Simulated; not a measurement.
# C4H4BClO: results and run times by method

C4H4BClO (SMILES OB1C=CC(Cl)=C1) has 11 atoms, and is taken here as neutral and with spin multiplicity 1. A run at the CCSD(T)/def2-SVP level (122 basis functions) took 35 s, on 2 threads of an AMD EPYC 7R43 (Zen 3).

Neighbour distances include: C–Cl 1.73 Å, B–O 1.36 Å, C–C 1.35 to 1.51 Å, B–C 1.58 to 1.60 Å. Single points, run with an electronic-structure code. Each run used 2 threads of an AMD EPYC 7R43 (Zen 3).
- MP2 (def2-TZVPP, 284 functions; 11 frozen orbitals): 23 s; energy −714.11299 hartree, correlation energy −1.14083 hartree
- CCSD(T) (def2-SVP, 122 functions; 11 frozen orbitals): 35 s; energy −713.52060 hartree, correlation energy −0.99505 hartree

No ratio is drawn from the two times, since the runs differ in settings.

Another geometry was used too. Neighbour distances include: C–Cl 1.71 Å, B–O 1.32 Å, C–C 1.33 to 1.48 Å, B–C 1.58 to 1.60 Å. Single point, run with an electronic-structure code. Settings: def2-SVP (122 functions); no search from other starts. r²SCAN-D4 took 4.5 s on 2 threads of an AMD EPYC 7R43 (Zen 3). Result: energy −714.61203 hartree, HOMO–LUMO gap 2.56 eV.

The CCSD(T)/def2-SVP run was launched with `dft run input.yaml --threads 2 --pin off --max-ram 5220MiB --events-out events.jsonl --progress --plain --runs-dir runs`.

Times are wall-clock times, each measured once on a shared host, where other jobs can slow it. The times of the program are those of a development build of December 2026. Unless noted, its times include a search for a lower state from other starts. The results hold for the settings shown, and need not be converged.
